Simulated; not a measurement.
Timings for BSi4: PBE, CCSD(T) and more

BSi4 has 5 atoms, and is taken here with a charge of −1 and with spin multiplicity 1. A run at the CCSD(T)/def2-TZVPPD level (229 basis functions) finished in 62 s, on 4 threads of an Arm Neoverse N1, building on an earlier run. Every run below took under five minutes.

Neighbour distances: Si–Si 2.45 to 2.46 Å, B–Si 1.96 to 2.00 Å. Single points, run with an electronic-structure code. Settings: no search from other starts; started from an earlier run. Each run used 4 threads of an Arm Neoverse N1.

Method     Basis                        Energy (hartree)  Correlation energy (hartree)  HOMO–LUMO gap (eV)  Wall time  Notes
BLYP-D4    def2-TZVPD (209 functions)   −1182.85710       –                             1.19                4.3 s
PBE-D4     def2-TZVPD (209 functions)   −1182.25578       –                             1.19                4.1 s      also forces
r²SCAN-D4  def2-TZVPD (209 functions)   −1182.73421       –                             1.42                8.0 s
BHLYP-D4   def2-TZVPD (209 functions)   −1182.82403       –                             4.18                6.5 s
PBE0-D4    def2-TZVPD (209 functions)   −1182.34876       –                             2.70                5.0 s
B2PLYP     def2-TZVPD (209 functions)   −1182.33832       –                             –                   9.0 s      21 frozen orbitals
MP2        def2-TZVPD (209 functions)   −1180.92671       −0.56179                      –                   3.8 s      21 frozen orbitals
CCSD(T)    def2-TZVPPD (229 functions)  −1180.99294       −0.62784                      –                   62 s       21 frozen orbitals

No ratio to PBE-D4/def2-TZVPD is drawn for the higher levels, since the runs differ in settings.

The CCSD(T)/def2-TZVPPD run was launched with:
    dft run in.yaml --threads 4 --pin off --events-out ev --progress --plain --max-ram 4787MiB

Each time is the wall time of a single run on a host shared with other jobs, which makes it rough. The times of the program are those of a development build of December 2026. The results hold for the settings shown, and need not be converged.
